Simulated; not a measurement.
# CaSi17N23 at 3 levels of theory: results, times and hardware

The system is a supercell of composition CaSi17N23. A run at the HSE06 level (41 atoms, 1×1×1 shifted k mesh) took 26 s, on 8 threads of an Intel Xeon 6975P-C (Granite Rapids), building on an earlier run. Every run below took under a minute.

Cell: 41 atoms, edges of 7.663, 7.663 and 8.778 Å, angles of 90°, 90° and 120°, 10.89 Å³ per atom. Single points with forces, computed with an electronic-structure code. Settings: spin-polarised; total moment held. Hardware for each run: 8 threads of an Intel Xeon 6975P-C (Granite Rapids).

| Method | Basis | k mesh | Gap (eV) | Largest force (eV/Å) | Net moment (μB) | Wall time | Notes |
| --- | --- | --- | --- | --- | --- | --- | --- |
| PBE | PAW (an earlier set), 420 eV | 2×2×2 shifted | 1.44 | 0.200 | 1.00 | 7.5 s | started from an earlier run; also populations, field gradients and analysis of states |
| r²SCAN | PAW (an earlier set), 500 eV | 1×1×1 shifted | 2.23 | 0.345 | 1.00 | 6.0 s |  |
| HSE06 | PAW (an earlier set), 420 eV | 1×1×1 shifted | 2.78 | 0.458 | 1.00 | 26 s | started from an earlier run; also populations, field gradients and analysis of states |

No ratio to PBE is drawn for r²SCAN or HSE06, since the runs differ in settings.

The HSE06 run was launched with `dft run input.yaml --threads 8 --pin off --max-ram 18841MiB --backend cpu --events-out ev --progress --plain --runs-dir out`.

Times are wall-clock times, each measured once on a host shared with other jobs, which makes it rough. The times of the program are those of a development build of December 2026. With spin, its times can include a search for a lower state. Gaps lie between the cell's highest filled and lowest empty level on the k mesh. The 1×1×1 mesh is coarse, and a denser one would cost more. Results belong to these settings; their convergence is not shown here.
